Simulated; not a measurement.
# C19H16F2O3S2 at 3 levels of theory: results, times and hardware

C19H16F2O3S2 has 42 atoms, and is taken here with a charge of −1 and with spin multiplicity 2. A run at the PBE0-D4/def2-TZVP level (914 basis functions) took 17 s, on one NVIDIA H100 GPU and 2 threads of an AMD EPYC 7R13 (Zen 3). Every run below took under a minute.

Neighbour distances include: S–O 1.48 to 1.52 Å, C–S 1.81 to 1.83 Å, C–F 1.35 Å, C–C 1.40 to 1.41 Å. No bond of normal length joins C13H13S and C6H3F2O3S, which come within 1.88 Å. Single points, run with an electronic-structure code. Settings: def2-TZVP (914 functions); unrestricted; no search from other starts; density fitting. Hardware for each run: one NVIDIA H100 GPU and 2 threads of an AMD EPYC 7R13 (Zen 3).
- PBE-D4 (started from an earlier run): 11 s; energy −1954.22198 hartree
- PBE0-D4: 17 s; energy −1954.30579 hartree
- r²SCAN0-D4 (started from an earlier run): 15 s; energy −1955.03277 hartree

No ratio to PBE-D4 is drawn for PBE0-D4 or r²SCAN0-D4, because of different settings or a start from an earlier run. The highest filled level lies above zero in at least one run, where the extra charge is then held only by the finite basis.

The PBE0-D4 run was launched with `dft run in.yaml --threads 2 --pin off --events-out ev --progress --plain --max-ram 32768MiB --backend cuda --devices 0, --max-vram 18GiB`.

Times are wall-clock times, each measured once on a host shared with other jobs, which makes it rough. Other jobs may have used the GPU too. The program was a development build of December 2026, and later builds may differ in speed. Results belong to these settings; their convergence is not shown here.
